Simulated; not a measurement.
# What HF and r²SCAN cost for C2H4NaO

C2H4NaO has 8 atoms, and is taken here with a charge of −1 and with spin multiplicity 1. A run at the r²SCAN-D4/def2-SVPD level (113 basis functions) needed 2.0 s, on 2 threads of an Arm Neoverse V2. Every run below took under ten seconds.

Neighbour distances include: Na–O 2.03 Å, Na–C 2.34 to 2.77 Å, C–O 1.26 Å, C–C 1.57 Å. Single points, computed with an electronic-structure code. Each one ran with 2 threads of an Arm Neoverse V2.

| Method | Basis | Energy (hartree) | Wall time | Notes |
| --- | --- | --- | --- | --- |
| r²SCAN-D4 | def2-SVPD (113 functions) | −315.77980 | 2.0 s | no search from other starts |
| HF | STO-3G (28 functions) | −310.52308 | 0.10 s |  |

No ratio is drawn from the two times, since the runs differ in settings.

The r²SCAN-D4/def2-SVPD run was launched with `dft run input.yaml --threads 2 --pin off --max-ram 4350MiB --events-out events.jsonl --progress --plain --runs-dir runs`.

Each time is the wall time of a single run on a shared host, where other jobs can slow it. The times of the program are those of a development build of December 2026. Unless noted, its times include a search for a lower state from other starts. Results belong to these settings; their convergence is not shown here.
